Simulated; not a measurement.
How long does CCSD(T) take for C2H6BrSi2?

C2H6BrSi2 (SMILES [CH+]1[CH-][SiH2][Br+][SiH2]1) has 11 atoms, and is taken here with a charge of +1 and with spin multiplicity 1. A run at the CCSD(T)/def2-SVP level (126 basis functions) needed 23 s, on 2 threads of an AMD EPYC 7R43 (Zen 3).

Neighbour distances include: Si–Br 2.39 Å, Si–C 1.86 Å, C–C 1.34 Å, Si–H 1.48 Å. Single points, run with an electronic-structure code. Hardware for each run: 2 threads of an AMD EPYC 7R43 (Zen 3).

Method   Basis                       Energy (hartree)  Correlation energy (hartree)  HOMO–LUMO gap (eV)  Wall time  Notes
PBE0     def2-SVPD (177 functions)   −3231.53135       –                             7.03                10 s       also forces
MP2      def2-TZVPP (278 functions)  −3230.15925       −0.81636                      –                   16 s       21 frozen orbitals
CCSD(T)  def2-SVP (126 functions)    −3229.47889       −0.74790                      –                   23 s       21 frozen orbitals

No ratio to PBE0/def2-SVPD is drawn for MP2/def2-TZVPP or CCSD(T)/def2-SVP, since the runs differ in settings.

Another geometry was used too. Neighbour distances include: Si–Br 2.44 Å, Si–C 1.89 Å, C–C 1.34 Å, Si–H 1.45 Å. Single point, computed with an electronic-structure code. Settings: def2-SVP (126 functions); no search from other starts. r²SCAN-D4 took 2.5 s on 2 threads of an AMD EPYC 7R43 (Zen 3). Result: energy −3232.04597 hartree.

The CCSD(T)/def2-SVP run was launched with:
    dft run input.yaml --threads 2 --pin off --max-ram 4350MiB --events-out events.jsonl --progress --plain --runs-dir runs

Each time is the wall time of a single run on a shared host, where other jobs can slow it. The program was a development build of December 2026, and later builds may differ in speed. Unless noted, its times include a search for a lower state from other starts. Results belong to these settings; their convergence is not shown here.
